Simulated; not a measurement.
# BGeNH2 at 2 levels of theory: results, times and hardware

BGeNH2 (SMILES N=[B][GeH]) has 5 atoms, and is taken here as neutral and with spin multiplicity 1. A run at the r²SCAN-D4/def2-SVP level (70 basis functions) finished in 0.93 s, on 2 threads of an Arm Neoverse V1. Every run below took under ten seconds.

Neighbour distances: B–Ge 2.06 Å, B–N 1.25 Å, Ge–H 1.61 Å, N–H 0.99 Å. Single points, run with an electronic-structure code. Each run used 2 threads of an Arm Neoverse V1.

| Method | Basis | Energy (hartree) | Wall time | Notes |
| --- | --- | --- | --- | --- |
| r²SCAN-D4 | def2-SVP (70 functions) | −2157.38935 | 0.93 s | no search from other starts |
| HF | STO-3G (30 functions) | −2130.95668 | 0.12 s |  |

No ratio is drawn from the two times, since the runs differ in settings.

The r²SCAN-D4/def2-SVP run was launched with `dft run input.yaml --threads 2 --pin off --max-ram 4350MiB --events-out events.jsonl --progress --plain --runs-dir runs`.

Each time is the wall time of a single run on a host shared with other jobs, which makes it rough. The program was a development build of December 2026, and later builds may differ in speed. Unless noted, its times include a search for a lower state from other starts. The results hold for the settings shown, and need not be converged.
